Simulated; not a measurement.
# Timings for Si15O32: PBE, HSE06 and more

The system is a supercell of composition Si15O32 with a charge of −1 per cell. A run at the HSE06 level (47 atoms, 1×1×1 k mesh) needed 49 s, on 8 threads of an Intel Xeon 6975P-C (Granite Rapids), building on an earlier run. Every run below took under a minute.

Cell: 47 atoms, edges of 10.098 Å, angles of 119.6°, 119.6° and 90.7°, 15.59 Å³ per atom. Single points with forces, computed with an electronic-structure code. Settings: a 1×1×1 k mesh; spin-polarised; total moment held. Hardware for each run: 8 threads of an Intel Xeon 6975P-C (Granite Rapids).

| Method | Basis | Gap (eV) | Largest force (eV/Å) | Net moment (μB) | Wall time | Notes |
| --- | --- | --- | --- | --- | --- | --- |
| PBE | PAW (an earlier set), 420 eV | 0.50 | 0.013 | 3.00 | 1.4 s | started from an earlier run |
| r²SCAN | PAW (an earlier set), 500 eV | 0.84 | 0.854 | 3.00 | 8.2 s |  |
| HSE06 | PAW (an earlier set), 420 eV | 1.36 | 1.612 | 3.00 | 49 s | started from an earlier run; also populations, field gradients and analysis of states |

No ratio to PBE is drawn for r²SCAN or HSE06, since the runs differ in settings. From PBE to HSE06 the gap goes from 0.50 to 1.36 eV.

The HSE06 run was launched with `dft run input.yaml --threads 8 --pin off --max-ram 18841MiB --backend cpu --events-out ev --progress --plain --runs-dir out`.

Times are wall-clock times, each measured once on a host shared with other jobs, which makes it rough. The program was a development build of December 2026, and later builds may differ in speed. With spin, its times can include a search for a lower state. Gaps lie between the cell's highest filled and lowest empty level on the k mesh. The 1×1×1 mesh is coarse, and a denser one would cost more. The results hold for the settings shown, and need not be converged.
